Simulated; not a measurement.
# How long does PBE0 take for Si8H6?

Si8H6 has 14 atoms, and is taken here with a charge of −1 and with spin multiplicity 2. A run at the PBE0-D4/def2-TZVPD level (398 basis functions) took 1.8 min, on 4 threads of an Arm Neoverse V1.

Neighbour distances: Si–Si 2.25 to 2.66 Å, Si–H 1.51 Å. Single points, run with an electronic-structure code. Settings: def2-TZVPD (398 functions); unrestricted; no search from other starts. Hardware for each run: 4 threads of an Arm Neoverse V1.
- PBE-D4 (started from an earlier run): 33 s; energy −2318.48964 hartree
- CAM-B3LYP-D4 (started from an earlier run): 60 s; energy −2319.62763 hartree
- PBE0-D4: 1.8 min; energy −2318.68875 hartree

No ratio to PBE-D4 is drawn for CAM-B3LYP-D4 or PBE0-D4, because of different settings or a start from an earlier run.

The PBE0-D4 run was launched with `dft run in.yaml --threads 4 --pin off --events-out ev --progress --plain --max-ram 8704MiB`.

Times are wall-clock times, each measured once on a host shared with other jobs, which makes it rough. The program was a development build of December 2026, and later builds may differ in speed. Results belong to these settings; their convergence is not shown here.
